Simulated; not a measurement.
# How long does CCSD(T) take for C8H6Si?

C8H6Si (SMILES C#CC1=C[SiH](C#C)C=C1) has 15 atoms, and is taken here as neutral and with spin multiplicity 1. A run at the CCSD(T)/def2-SVP level (160 basis functions) needed 2.2 min, on 2 threads of an Intel Xeon at 2.5 GHz (Skylake/Cascade Lake). Every run below took under five minutes.

Neighbour distances: Si–C 1.83 to 1.87 Å, C–C 1.22 to 1.50 Å, Si–H 1.49 Å, C–H 1.07 to 1.10 Å. Single points, run with an electronic-structure code. Hardware for each run: 2 threads of an Intel Xeon at 2.5 GHz (Skylake/Cascade Lake).
- MP2 (def2-TZVPP, 374 functions; 13 frozen orbitals): 56 s; energy −596.67605 hartree, correlation energy −1.33305 hartree
- CCSD(T) (def2-SVP, 160 functions; 13 frozen orbitals): 2.2 min; energy −596.11023 hartree, correlation energy −1.21171 hartree

No ratio is drawn from the two times, since the runs differ in settings.

Another geometry was used too. Neighbour distances: Si–C 1.85 to 1.89 Å, C–C 1.20 to 1.47 Å, Si–H 1.47 Å, C–H 1.05 to 1.08 Å. Single point, run with an electronic-structure code. Settings: def2-SVP (160 functions); no search from other starts. r²SCAN-D4 took 7.5 s on 2 threads of an Intel Xeon at 2.5 GHz (Skylake/Cascade Lake). Result: energy −597.25422 hartree, HOMO–LUMO gap 3.13 eV.

The CCSD(T)/def2-SVP run was launched with `dft run input.yaml --threads 2 --pin off --max-ram 5220MiB --events-out events.jsonl --progress --plain --runs-dir runs`.

Times are wall-clock times, each measured once on a host shared with other jobs, which makes it rough. The times of the program are those of a development build of December 2026. Unless noted, its times include a search for a lower state from other starts. Results belong to these settings; their convergence is not shown here.
